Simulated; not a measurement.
# What LDA and CCSD(T) cost for CH7FSSi2

CH7FSSi2 (SMILES FC[SiH]([SiH3])S) has 12 atoms, and is taken here as neutral and with spin multiplicity 1. A run at the CCSD(T)/def2-TZVPP level (286 basis functions) needed 4.2 min, on 4 threads of an Arm Neoverse V2.

Neighbour distances include: Si–S 2.15 Å, Si–Si 2.34 Å, Si–C 1.90 Å, C–F 1.39 Å. Single points, run with an electronic-structure code. Each one ran with 4 threads of an Arm Neoverse V2.

| Method | Basis | Energy (hartree) | Correlation energy (hartree) | HOMO–LUMO gap (eV) | Dipole (D) | Wall time | Notes |
| --- | --- | --- | --- | --- | --- | --- | --- |
| LDA | def2-TZVPP (286 functions) | −1114.70557 | – | 4.75 | – | 1.6 s |  |
| revPBE-D4 | def2-TZVPP (286 functions) | −1119.23198 | – | 4.96 | – | 2.6 s |  |
| B97M-V | def2-TZVPP (286 functions) | −1119.15888 | – | 5.42 | – | 13 s |  |
| r²SCAN-D4 | def2-TZVPP (286 functions) | −1119.29842 | – | 5.43 | 0.96 | 6.5 s | also forces |
| BHLYP-D4 | def2-TZVPP (286 functions) | −1119.39220 | – | 8.95 | – | 4.4 s |  |
| HSE06-D4 | def2-TZVPP (286 functions) | −1118.89563 | – | 6.16 | – | 5.0 s |  |
| PBE0-D4 | def2-TZVPP (286 functions) | −1118.92364 | – | 6.94 | – | 4.4 s |  |
| B2PLYP | def2-TZVPP (286 functions) | −1118.97740 | – | – | – | 7.5 s | 17 frozen orbitals |
| MP2 | def2-QZVPP (534 functions) | −1117.84065 | −0.91737 | – | – | 29 s | 17 frozen orbitals |
| RPA@PBE | def2-TZVPP (286 functions) | −1118.27818 | −1.46171 | – | – | 7.0 s | 17 frozen orbitals |
| CCSD(T) | def2-TZVPP (286 functions) | −1117.83592 | −0.94792 | – | – | 4.2 min | 17 frozen orbitals |

With matching settings and hardware, B2PLYP/def2-TZVPP took about 4.7 times as long as LDA/def2-TZVPP, RPA@PBE/def2-TZVPP about 4.4 times and CCSD(T)/def2-TZVPP about 160 times. No ratio to LDA/def2-TZVPP is drawn for r²SCAN-D4/def2-TZVPP or MP2/def2-QZVPP, since the runs differ in settings.

Each time is the wall time of a single run on a host shared with other jobs, which makes it rough. The program was a development build of December 2026, and later builds may differ in speed. Unless noted, its times include a search for a lower state from other starts. Results belong to these settings; their convergence is not shown here.
